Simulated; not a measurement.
What PBE and CCSDT(Q) cost for MoS

MoS has 2 atoms, and is taken here with a charge of +1 and with spin multiplicity 2. A run at the CCSDT(Q)/def2-SVP level (49 basis functions) finished in 4.4 min, on 1 thread of an AMD EPYC.

Neighbour distances: Mo–S 2.02 Å. Single points, run with an electronic-structure code. Settings: def2-SVP (49 functions); core potential. Each run used 1 thread of an AMD EPYC.

Method    Energy (hartree)  Correlation energy (hartree)  Wall time  Notes
PBE       −465.76388        –                             46 s       unrestricted
B97M-V    −465.79914        –                             2.1 min    unrestricted
r²SCAN    −465.91388        –                             55 s       unrestricted; also forces
HF        −464.62836        –                             26 s       unrestricted
B3LYP     −465.94090        –                             9.5 s      unrestricted
BHLYP     −465.78359        –                             13 s       unrestricted
PBE0      −465.74949        –                             11 s       unrestricted; also forces
B2PLYP    −465.58433        –                             19 s       9 frozen orbitals; unrestricted
RPA@PBE   −465.00441        −0.42518                      42 s       9 frozen orbitals; unrestricted
CCSD(T)   −464.88014        −0.30259                      1.7 min    9 frozen orbitals; restricted open-shell; also forces
CCSDT(Q)  −464.88412        −0.30656                      4.4 min    9 frozen orbitals; restricted open-shell

No ratio to PBE is drawn for the higher levels, because of different settings or searches for a lower state. ⟨S²⟩ of the unrestricted determinant reaches 2.60, against 0.75 for a pure spin state. CCSDT(Q) lies 3.98 millihartree below CCSD(T). The T1 diagnostic reaches 0.050, so coupled cluster is less dependable here than usual.

The CCSDT(Q) run was launched with:
    dft run in.yaml --threads 1 --pin off --events-out ev --progress --plain --max-ram 2393MiB

Times are wall-clock times, each measured once on a host shared with other jobs, which makes it rough. The program was a development build of December 2026, and later builds may differ in speed. Unless noted, its times include a search for a lower state from other starts. The results hold for the settings shown, and need not be converged.
